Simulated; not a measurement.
# C2H6NSbZn at 11 levels of theory: results, times and hardware

C2H6NSbZn has 11 atoms, and is taken here as neutral and with spin multiplicity 1. A run at the CCSD(T)/def2-TZVPP level (291 basis functions) took 16 s, on one NVIDIA H100 GPU and 2 threads of an AMD EPYC 7R13 (Zen 3). Every run below took under a minute.

Neighbour distances include: Zn–Sb 3.26 Å, C–Sb 2.21 to 2.26 Å, Zn–N 1.81 Å, Zn–C 1.90 Å. Single points, computed with an electronic-structure code. Settings: core potential. Each run used one NVIDIA H100 GPU and 2 threads of an AMD EPYC 7R13 (Zen 3).

| Method | Basis | Energy (hartree) | Correlation energy (hartree) | HOMO–LUMO gap (eV) | Dipole (D) | Wall time | Notes |
| --- | --- | --- | --- | --- | --- | --- | --- |
| LDA | def2-TZVPP (291 functions) | −2149.81115 | – | 3.69 | – | 4.7 s |  |
| revPBE-D4 | def2-TZVPP (291 functions) | −2154.17236 | – | 3.69 | – | 4.2 s |  |
| B97M-V | def2-TZVPP (291 functions) | −2153.88806 | – | 3.83 | – | 7.5 s |  |
| r²SCAN-D4 | def2-TZVPP (291 functions) | −2154.26178 | – | 4.04 | 1.17 | 7.0 s | also forces |
| HSE06-D4 | def2-TZVPP (291 functions) | −2153.84816 | – | 4.55 | – | 8.0 s |  |
| LC-ωPBE | def2-TZVPP (291 functions) | −2153.96592 | – | 9.48 | – | 6.5 s |  |
| PBE0-D4 | def2-TZVPP (291 functions) | −2153.85954 | – | 5.29 | – | 6.0 s |  |
| B2PLYP | def2-TZVPP (291 functions) | −2153.65002 | – | – | – | 6.0 s | 16 frozen orbitals |
| MP2 | def2-QZVPP (533 functions) | −2152.54456 | −1.74675 | – | – | 7.5 s | 16 frozen orbitals |
| RPA@PBE | def2-TZVPP (291 functions) | −2152.69772 | −2.03467 | – | – | 5.5 s | 16 frozen orbitals |
| CCSD(T) | def2-TZVPP (291 functions) | −2152.19658 | −1.44865 | – | – | 16 s | 16 frozen orbitals |

No ratio to LDA/def2-TZVPP is drawn for the higher levels, because of different settings or a GPU on a shared host.

The CCSD(T)/def2-TZVPP run was launched with `dft run in.yaml --threads 2 --pin off --events-out ev --progress --plain --max-ram 32768MiB --backend cuda --devices 0, --max-vram 18GiB`.

Each time is the wall time of a single run on a shared host, where other jobs can slow it. Other jobs may have used the GPU too. The program was a development build of December 2026, and later builds may differ in speed. Unless noted, its times include a search for a lower state from other starts. Results belong to these settings; their convergence is not shown here.
